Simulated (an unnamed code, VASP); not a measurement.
# InAlSb2 at 2 levels of theory: results, times and hardware

The system is a crystal of composition InAlSb2. A relaxation of cell and atoms at the r²SCAN+rVV10 level (8 atoms, 6×6×2 k mesh) needed 32 s in the unnamed code, on 4 threads of an Intel Xeon 6975P-C (Granite Rapids).

Starting cell: 8 atoms, space group P6_3/mmc, edges of 3.954, 3.954 and 15.100 Å, angles of 90°, 90° and 120°, 25.55 Å³ per atom. Relaxation of cell and atoms, computed with the unnamed code. Further output: fields on a grid. Settings: plane waves to 500 eV with PAW; a 6×6×2 k mesh; no spin polarisation. r²SCAN+rVV10 took 32 s on 4 threads of an Intel Xeon 6975P-C (Granite Rapids). Result: relaxed volume 26.07 Å³/atom, no gap.

Starting cell: 8 atoms, edges of 3.988, 3.949 and 15.084 Å, angles of 90°, 89.6° and 120.6°, 25.57 Å³ per atom. Relaxation of cell and atoms, run with VASP 6.6.1. Settings: plane waves to 500 eV with PAW (Al, In_d, Sb); a 6×6×2 k mesh; no spin polarisation; PBEsol with 1 MPI rank on an Intel Xeon (Emerald Rapids). Result: relaxed volume 25.90 Å³/atom, no gap.

The r²SCAN+rVV10 run was launched with `dft run input.yaml --threads 4 --pin off --max-ram 4608MiB --backend cpu --events-out ev --progress --plain --runs-dir out`.

Each time is the wall time of a single run on a shared host, where other jobs can slow it. The unnamed code was a development build of December 2026, and later builds may differ in speed. The results hold for the settings shown, and need not be converged.
